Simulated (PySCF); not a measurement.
# C2H4ClF3Si at 5 levels of theory: results, times and hardware

C2H4ClF3Si (SMILES FC(F)C(F)[SiH2]Cl) has 11 atoms, and is taken here as neutral and with spin multiplicity 1. An NMR calculation at the B3LYP/pcSseg-1 level (153 basis functions) finished in 26 s in PySCF, on 1 thread of an Arm Neoverse V1. Every run below took under a minute.

Neighbour distances include: Si–Cl 2.06 Å, Si–C 1.91 Å, C–F 1.35 to 1.38 Å, C–C 1.51 Å. NMR calculations, computed with PySCF 2.14.0 (with in-house routines). Settings: pcSseg-1 (153 functions); density fitting. Each one ran with 1 thread of an Arm Neoverse V1.
- BLYP: 25 s; mean C shielding 65.8 ppm, mean H shielding 26.05 ppm, HOMO–LUMO gap 6.33 eV
- KT2: 26 s; mean C shielding 78.8 ppm, mean H shielding 25.84 ppm, HOMO–LUMO gap 6.24 eV
- B3LYP: 26 s; mean C shielding 73.3 ppm, mean H shielding 26.20 ppm, HOMO–LUMO gap 8.23 eV
- LC-ωPBE: 42 s; mean C shielding 84.5 ppm, mean H shielding 26.22 ppm, HOMO–LUMO gap 13.69 eV
- WP04: 23 s; mean C shielding 66.3 ppm, mean H shielding 26.71 ppm, HOMO–LUMO gap 8.03 eV

At the same numerical settings on the same kind of machine, B3LYP took about as long as BLYP.

Each time is the wall time of a single run on a shared host, where other jobs can slow it. The results hold for the settings shown, and need not be converged.
